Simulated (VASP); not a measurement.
# Timings for Li7Si: PBE and r²SCAN

The system is a crystal of composition Li7Si. A run at the r²SCAN level (8 atoms, 8×8×8 k mesh) took 12 min in VASP, with 1 MPI rank on an Intel Xeon.

Cell: 8 atoms, space group Im-3m, edges of 5.562 Å, angles of 109.5°, 16.56 Å³ per atom. Single points, run with VASP 6.6.1. Settings: an 8×8×8 k mesh; no spin polarisation.
- PBE (plane waves to 520 eV with PAW (Li_sv, Si)): 88 s with 1 MPI rank on an Intel Xeon Platinum 8259CL (Cascade Lake); no gap
- r²SCAN (plane waves to 830 eV with PAW (Li_sv, Si)): 12 min with 1 MPI rank on an Intel Xeon; no gap, pressure 0.1 GPa

No ratio is drawn from the two times, since the runs differ in hardware and settings. The time of r²SCAN includes a first step with PBE, which took 2.3 min.

Each step of the r²SCAN run was launched with `mpirun -np 1 vasp_std > vasp.out`.

Each time is the wall time of a single run on a shared host, where other jobs can slow it. Results belong to these settings; their convergence is not shown here.
